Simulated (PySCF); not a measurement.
# What LC-ωPBE and ωB97X cost for C3H3NO

C3H3NO (SMILES [CH]=[C+]C(N)=O) has 8 atoms, and is taken here with a charge of +1 and with spin multiplicity 2. A run at the ωB97X-D3(BJ)/ma-def2-TZVP level (193 basis functions) took 20 s in PySCF, on 1 thread of an Arm Neoverse V1. Every run below took under a minute.

Neighbour distances include: C–O 1.26 Å, C–N 1.30 Å, C–C 1.22 to 1.42 Å, N–H 1.02 Å. Single points, run with PySCF 2.14.0 (with in-house routines). Settings: unrestricted; density fitting. Each one ran with 1 thread of an Arm Neoverse V1.

| Method | Basis | Energy (hartree) | Wall time |
| --- | --- | --- | --- |
| LC-ωPBE | def2-SVPD (127 functions) | −245.33400 | 15 s |
| ωB97X-D3(BJ) | ma-def2-TZVP (193 functions) | −245.84454 | 20 s |

No cost ratio is given, since the runs differ in settings.

Each time is the wall time of a single run on a host shared with other jobs, which makes it rough. Results belong to these settings; their convergence is not shown here.
